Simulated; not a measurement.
C3H4F4O at 2 levels of theory: results, times and hardware

C3H4F4O has 12 atoms, and is taken here with a charge of +1 and with spin multiplicity 2. A run at the PBE-QIDH/def2-mTZVP level (169 basis functions) took 11 s, on 4 threads of an Arm Neoverse V2.

Neighbour distances include: C–F 1.23 to 1.27 Å, C–O 1.28 Å, C–C 1.39 to 1.41 Å, O–H 0.89 Å. The geometry need not be a minimum. Single point, computed with an electronic-structure code. Settings: 6-31G (80 functions); unrestricted. BLYP-D3(BJ)-ATM took 3.1 s on 4 threads of an Arm Neoverse V2. Result: energy −590.48632 hartree.

Another geometry was used too. Neighbour distances include: C–F 1.27 to 1.32 Å, C–O 1.47 Å, C–C 1.48 to 1.51 Å, O–H 0.96 Å. The geometry need not be a minimum. Single point, run with an electronic-structure code. Settings: def2-mTZVP (169 functions); unrestricted. PBE-QIDH (8 frozen orbitals) took 11 s on 4 threads of an Arm Neoverse V2. Result: energy −590.31524 hartree.

The PBE-QIDH/def2-mTZVP run was launched with:
    dft run in.yaml --threads 4 --pin off --events-out ev --progress --plain --max-ram 11315MiB

Each time is the wall time of a single run on a shared host, where other jobs can slow it. The times of the program are those of a development build of December 2026. Unless noted, its times include a search for a lower state from other starts. The results hold for the settings shown, and need not be converged.
